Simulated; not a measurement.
# Timings for CuC64: PBEsol and HSE06

The system is a supercell of composition CuC64. A run at the HSE06 level (65 atoms, 1×1×1 shifted k mesh) took 9.2 s, on one NVIDIA GB200 GPU and 8 threads of an Arm Neoverse V2. Every run below took under a minute.

Cell: 65 atoms, edges of 7.108 Å, angles of 90°, 5.52 Å³ per atom. Single point with forces, populations and analysis of states, run with an electronic-structure code. Settings: plane waves to 420 eV with PAW; a 1×1×1 shifted k mesh; spin-polarised; symmetry off. HSE06 took 9.2 s on one NVIDIA GB200 GPU and 8 threads of an Arm Neoverse V2. Result: largest force 0.241 eV/Å.

At one k point in this cell, the results of HSE06 may be off.

Starting cell: 65 atoms, edges of 7.108 Å, angles of 90°, 5.52 Å³ per atom. Its atoms' positions may differ from those above. Relaxation of the atoms, computed with an electronic-structure code. Further output: populations. Settings: plane waves to 420 eV with PAW; a 1×1×1 shifted k mesh; spin-polarised; symmetry off. PBEsol took 16 s on one NVIDIA GB200 GPU and 8 threads of an Arm Neoverse V2. Result: gap 0.32 eV, net moment 1.00 μB.

The HSE06 run was launched with `dft run in.yaml --threads 8 --pin off --max-ram 118750MiB --runs-dir r --events-out ev --progress --plain --backend cuda --devices 0, --max-vram 170GiB`.

Each time is the wall time of a single run on a host shared with other jobs, which makes it rough. Other jobs may have used the GPU too. The times of the program are those of a development build of December 2026. With spin, its times can include a search for a lower state. Gaps lie between the cell's highest filled and lowest empty level on the k mesh. The 1×1×1 mesh is coarse, and a denser one would cost more. The results hold for the settings shown, and need not be converged.
